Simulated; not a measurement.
# Timings for Ca11Mg5O16: r²SCAN and HSE06

The system is a periodic cell of composition Ca11Mg5O16. A run at the HSE06 level (64 atoms, 1×1×1 k mesh) took 3.8 min, on 7 threads of an Arm Neoverse V2. Every run below took under five minutes.

Cell: 64 atoms, space group P1, edges of 9.250 Å, angles of 90°, 12.37 Å³ per atom. Single points with forces, populations and analysis of states, computed with an electronic-structure code. Settings: a 1×1×1 k mesh; no spin polarisation. Each run used 7 threads of an Arm Neoverse V2.

| Method | Basis | Gap (eV) | Largest force (eV/Å) | Wall time |
| --- | --- | --- | --- | --- |
| r²SCAN | PAW, 500 eV | 4.62 | 0.174 | 22 s |
| HSE06 | PAW, 420 eV | 5.77 | 0.162 | 3.8 min |

No ratio is drawn from the two times, since the runs differ in settings.

The HSE06 run was launched with `dft run in.yaml --threads 7 --pin off --max-ram 26600MiB --runs-dir r --events-out ev --progress --plain`.

Each time is the wall time of a single run on a host shared with other jobs, which makes it rough. The times of the program are those of a development build of December 2026. Gaps are read on the k mesh, which can miss the band edges. The results hold for the settings shown, and need not be converged.
